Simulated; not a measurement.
# How long does r²SCAN take for GaNH2TeS?

GaNH2TeS has 6 atoms, and is taken here as neutral and with spin multiplicity 1. A run at the r²SCAN-D4/def2-SVP level (100 basis functions) needed 8.5 s, on 1 thread of an AMD EPYC (Zen 3).

Neighbour distances: N–Te 1.95 Å, Ga–S 2.46 Å, Ga–N 2.10 Å, N–S 1.65 Å. No bond of normal length joins GaNTeS, H and H, which come within 0.81 Å. Single points, computed with an electronic-structure code. Each one ran with 1 thread of an AMD EPYC (Zen 3).
- r²SCAN-D4 (def2-SVP, 100 functions; no search from other starts; core potential): 8.5 s; energy −2646.59034 hartree
- HF (STO-3G, 61 functions): 27 s; energy −8895.94902 hartree

No cost ratio is given, since the runs differ in settings. A busy host probably lengthened the run of HF/STO-3G.

The r²SCAN-D4/def2-SVP run was launched with `dft run input.yaml --threads 1 --pin off --max-ram 2610MiB --events-out events.jsonl --progress --plain --runs-dir runs`.

Each time is the wall time of a single run on a shared host, where other jobs can slow it. The times of the program are those of a development build of December 2026. Unless noted, its times include a search for a lower state from other starts. Results belong to these settings; their convergence is not shown here.
